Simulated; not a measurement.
# What PBE and r²SCAN cost for MoFeSe4

The system is a crystal of composition MoFeSe4. A run at the r²SCAN level (6 atoms, 12×12×4 k mesh) needed 4.5 min, on 1 thread of an Intel Xeon 6975P-C (Granite Rapids).

Cell: 6 atoms, space group P-3m1, edges of 3.326, 3.326 and 14.175 Å, angles of 90°, 90° and 120°, 22.64 Å³ per atom. Single points with forces, stress and populations, computed with an electronic-structure code. Settings: a 12×12×4 k mesh; spin-polarised. Each run used 1 thread of an Intel Xeon 6975P-C (Granite Rapids).
- PBE (plane waves to 420 eV with PAW; also bands on a path, DOS, Bader charges and fields on a grid): 3.0 min; no gap, pressure 0.0 GPa, largest force 0.004 eV/Å, net moment 1.62 μB
- r²SCAN (plane waves to 500 eV with PAW): 4.5 min; no gap, pressure −0.4 GPa, largest force 0.265 eV/Å, net moment 1.83 μB

No cost ratio is given, since the runs differ in settings.

The r²SCAN run was launched with `dft run input.yaml --threads 1 --pin off --max-ram 2560MiB --backend cpu --events-out ev --progress --plain --runs-dir out`.

Each time is the wall time of a single run on a shared host, where other jobs can slow it. The program was a development build of December 2026, and later builds may differ in speed. With spin, its times can include a search for a lower state. Some runs may not have reached the lowest state. Results belong to these settings; their convergence is not shown here.
